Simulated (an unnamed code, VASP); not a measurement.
# The cost of calculations on SrRu2P2

The system is a crystal of composition SrRu2P2. A relaxation of cell and atoms at the r²SCAN level (5 atoms, 8×8×8 k mesh) took 2.0 min in the unnamed code, on 1 thread of an Intel Xeon Platinum 8488C (Sapphire Rapids).

Starting cell: 5 atoms, space group I4/mmm, edges of 6.255 Å, angles of 142.4°, 142.4° and 54.2°, 18.11 Å³ per atom. Relaxation of cell and atoms, run with the unnamed code. Settings: plane waves to 500 eV with PAW; an 8×8×8 k mesh; no spin polarisation. r²SCAN took 2.0 min on 1 thread of an Intel Xeon Platinum 8488C (Sapphire Rapids). Result: relaxed volume 18.43 Å³/atom, no gap.

The cell is the same as at the start above. Single point with forces, stress and fields on a grid, run with VASP 6.6.1. Settings: plane waves to 500 eV with PAW (P, Ru_pv, Sr_sv); a 6×6×8 k mesh; no spin polarisation; symmetry off; PBE+U (U = 2.6 eV on Ru). Result: no gap, pressure −7.1 GPa, largest force 3.289 eV/Å.

The forces show that the atoms are well away from equilibrium.

The r²SCAN run was launched with `dft run input.yaml --threads 1 --pin off --max-ram 2560MiB --backend cpu --events-out ev --progress --plain --runs-dir out`.

Times are wall-clock times, each measured once on a host shared with other jobs, which makes it rough. The times of the unnamed code are those of a development build of December 2026. The results hold for the settings shown, and need not be converged.
